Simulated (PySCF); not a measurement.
The cost of calculations on C5H7NO

C5H7NO (SMILES CC(C#N)=CCO) has 14 atoms, and is taken here as neutral and with spin multiplicity 1. An NMR calculation at the B3LYP/pcSseg-1 level (154 basis functions) needed 47 s in PySCF, on 1 thread of an Intel Xeon at 2.5 GHz. Every run below took under a minute.

Neighbour distances include: C–O 1.40 Å, C–N 1.15 Å, C–C 1.34 to 1.50 Å, O–H 0.96 Å. NMR calculations, run with PySCF 2.14.0 (with in-house routines). Settings: pcSseg-1 (154 functions); density fitting. Each run used 1 thread of an Intel Xeon at 2.5 GHz.

Method   Mean C shielding (ppm)  Mean H shielding (ppm)  HOMO–LUMO gap (eV)  Wall time  Notes
HCTH407  87.5                    28.17                   4.19                36 s       continuum solvent, methanol
B3LYP    82.5                    28.32                   5.87                47 s       continuum solvent, water; also field gradients

No cost ratio is given, since the runs differ in settings.

Times are wall-clock times, each measured once on a shared host, where other jobs can slow it. Results belong to these settings; their convergence is not shown here.
